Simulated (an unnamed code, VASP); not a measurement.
# Timings for HgPb2Se3: PBEsol and r²SCAN

The system is a crystal of composition HgPb2Se3. A relaxation of cell and atoms at the r²SCAN+rVV10 level (6 atoms, 6×6×2 k mesh) needed 5.4 min in the unnamed code, on 2 threads of an AMD EPYC (Zen 3).

Starting cell: 6 atoms, space group P3m1, edges of 4.329, 4.329 and 12.773 Å, angles of 90°, 90° and 120°, 34.54 Å³ per atom. Relaxation of cell and atoms, run with the unnamed code. Further output: fields on a grid. Settings: plane waves to 500 eV with PAW; a 6×6×2 k mesh; no spin polarisation. r²SCAN+rVV10 took 5.4 min on 2 threads of an AMD EPYC (Zen 3). Result: relaxed volume 34.76 Å³/atom, gap 0.76 eV.

The cell is the same as at the start above. Single point with forces and stress, computed with VASP 6.6.1. Settings: plane waves to 500 eV with PAW (Hg, Pb_d, Se); a 6×6×2 k mesh; no spin polarisation; PBEsol. Result: gap 0.41 eV, pressure 0.1 GPa, largest force 0.034 eV/Å.

The r²SCAN+rVV10 run was launched with `dft run input.yaml --threads 2 --pin off --max-ram 2211MiB --backend cpu --events-out ev --progress --plain --runs-dir out`.

Each time is the wall time of a single run on a host shared with other jobs, which makes it rough. The unnamed code was a development build of December 2026, and later builds may differ in speed. Gaps are read on the k mesh, which can miss the band edges. Results belong to these settings; their convergence is not shown here.
